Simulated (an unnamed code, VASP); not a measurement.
# How long does r²SCAN take for Li2TeS3?

The system is a crystal of composition Li2TeS3. A relaxation of cell and atoms at the r²SCAN+rVV10 level (6 atoms, 6×6×4 k mesh) needed 2.9 min in the unnamed code, on 2 threads of an Arm Neoverse V1.

Starting cell: 6 atoms, space group Cm, edges of 6.173, 6.173 and 6.543 Å, angles of 118.6°, 118.6° and 36.7°, 21.47 Å³ per atom. Relaxation of cell and atoms, run with the unnamed code. Settings: plane waves to 500 eV with PAW; a 6×6×4 k mesh; no spin polarisation. r²SCAN+rVV10 took 2.9 min on 2 threads of an Arm Neoverse V1. Result: relaxed volume 21.82 Å³/atom, gap 0.90 eV.

The cell is the same as at the start above. Single point with forces and stress, run with VASP 6.6.1. Settings: plane waves to 750 eV with PAW (Li_sv, S, Te); a 6×6×4 k mesh; no spin polarisation; PBEsol. Result: gap 0.77 eV, pressure 0.0 GPa, largest force 0.017 eV/Å.

The r²SCAN+rVV10 run was launched with `dft run input.yaml --threads 2 --pin off --max-ram 2211MiB --backend cpu --events-out ev --progress --plain --runs-dir out`.

Times are wall-clock times, each measured once on a host shared with other jobs, which makes it rough. The times of the unnamed code are those of a development build of December 2026. Gaps are read on the k mesh, which can miss the band edges. Results belong to these settings; their convergence is not shown here.
